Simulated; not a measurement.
# LiSiNH5 at 6 levels of theory: results, times and hardware

LiSiNH5 (SMILES N[SiH3].[Li+]) has 8 atoms, and is taken here with a charge of +1 and with spin multiplicity 1. A run at the CCSD(T)/def2-TZVPPD level (192 basis functions) needed 28 s, on 2 threads of an Arm Neoverse V1. Every run below took under a minute.

Neighbour distances: Si–N 1.81 Å, Si–H 1.48 Å, N–H 1.02 Å. No bond of normal length joins Li and SiNH5, which come within 2.89 Å. Single points, run with an electronic-structure code. Settings: def2-TZVPPD (192 functions). Hardware for each run: 2 threads of an Arm Neoverse V1.
- PBE-D4: 1.9 s; energy −354.36777 hartree
- r²SCAN-D4: 3.7 s; energy −354.55358 hartree
- B3LYP-D4: 3.1 s; energy −354.65942 hartree
- PBE0-D4: 2.6 s; energy −354.40869 hartree, HOMO–LUMO gap 6.49 eV
- ωB97M-V: 8.5 s; energy −354.55313 hartree
- CCSD(T) (6 frozen orbitals): 28 s; energy −354.05097 hartree, correlation energy −0.43407 hartree

At the same numerical settings on the same kind of machine, r²SCAN-D4 took about 1.9 times as long as PBE-D4, ωB97M-V about 4.4 times and CCSD(T) about 14 times.

The CCSD(T) run was launched with `dft run in.yaml --threads 2 --pin off --events-out ev --progress --plain --max-ram 5222MiB`.

Times are wall-clock times, each measured once on a host shared with other jobs, which makes it rough. The times of the program are those of a development build of December 2026. Unless noted, its times include a search for a lower state from other starts. The results hold for the settings shown, and need not be converged.
